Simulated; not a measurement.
The neptunium ion Np⁵⁵⁺ in the configuration [Kr] 5s2. The calculation used the in-house radial solver at this level: scalar-relativistic Kohn-Sham, LDA (Slater exchange, Perdew-Wang correlation), spin-polarised, spherical densities, point nucleus.

Wanted: the reduced density gradient s and the kinetic indicator α = (τ − τW)/τunif, the ingredients of GGAs and meta-GGAs.

s starts near 1.34 at the inner end, has maxima between the shells at r = 0.011 bohr (0.75), 0.056 bohr (0.51) and 0.18 bohr (0.68), and grows in the tail, to 7.4 at 0.83 bohr (off the top of the plot). α peaks at r = 0.018 bohr (1.4), 0.073 bohr (1.5), 0.22 bohr (1.7) and 0.43 bohr (1.8), where shells overlap, and is small where one s orbital dominates.

[The picture that belongs here is missing.]

The run behind this needed 0.27 s on one thread of Arm Neoverse N1. The host was shared with other jobs, which can slow a run.
